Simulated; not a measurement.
# Timings for C6H11Al: HF and r²SCAN

C6H11Al (SMILES C=CC(C)=C[CH2][AlH2]) has 18 atoms, and is taken here as neutral and with spin multiplicity 1. A run at the r²SCAN-D4/def2-SVP level (157 basis functions) finished in 3.6 s, on 2 threads of an Intel Xeon at 2.7 GHz.

Neighbour distances: Al–C 2.02 Å, C–C 1.33 to 1.50 Å, Al–H 1.55 Å, C–H 1.08 to 1.11 Å. Single points, run with an electronic-structure code. Each run used 2 threads of an Intel Xeon at 2.7 GHz.

| Method | Basis | Energy (hartree) | HOMO–LUMO gap (eV) | Wall time | Notes |
| --- | --- | --- | --- | --- | --- |
| r²SCAN-D4 | def2-SVP (157 functions) | −477.20124 | 3.61 | 3.6 s | no search from other starts |
| HF | STO-3G (50 functions) | −469.76178 | – | 0.61 s |  |

No cost ratio is given, since the runs differ in settings.

The r²SCAN-D4/def2-SVP run was launched with `dft run input.yaml --threads 2 --pin off --max-ram 5220MiB --events-out events.jsonl --progress --plain --runs-dir runs`.

Times are wall-clock times, each measured once on a host shared with other jobs, which makes it rough. The times of the program are those of a development build of December 2026. Unless noted, its times include a search for a lower state from other starts. The results hold for the settings shown, and need not be converged.
